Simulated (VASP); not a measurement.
How long does r²SCAN take for VSi11O24?

The system is a supercell of composition VSi11O24 with a charge of +1 per cell. A run at the r²SCAN level (36 atoms, 3×3×4 k mesh) finished in 7.8 min in VASP, on one NVIDIA H100 GPU and 4 MPI ranks on an AMD EPYC 7R13 (Zen 3).

Cell: 36 atoms, edges of 10.087, 10.087 and 7.309 Å, angles of 113.4°, 113.4° and 115.1°, 12.58 Å³ per atom. Single points with forces and stress, run with VASP 6.6.1. Settings: a 3×3×4 k mesh; no spin polarisation.

Method  Basis                      Largest force (eV/Å)  Wall time  Hardware                                              Notes
PBE     PAW (O, Si, V_sv), 520 eV  0.136                 27 min     4 MPI ranks, AMD EPYC 7R43 (Zen 3)
r²SCAN  PAW (O, Si, V_sv), 580 eV  0.328                 7.8 min    1 × NVIDIA H100 + 4 MPI ranks, AMD EPYC 7R13 (Zen 3)  also field gradients

No ratio is drawn from the two times, since the runs differ in hardware and settings. The time of r²SCAN includes a first step with PBE, which took 3.9 min. A busy host probably lengthened the run of r²SCAN.

Each step of the r²SCAN run was launched with:
    mpirun -np 4 vasp_std > vasp.out

Each time is the wall time of a single run on a host shared with other jobs, which makes it rough. Other jobs may have used the GPU too. The results hold for the settings shown, and need not be converged.
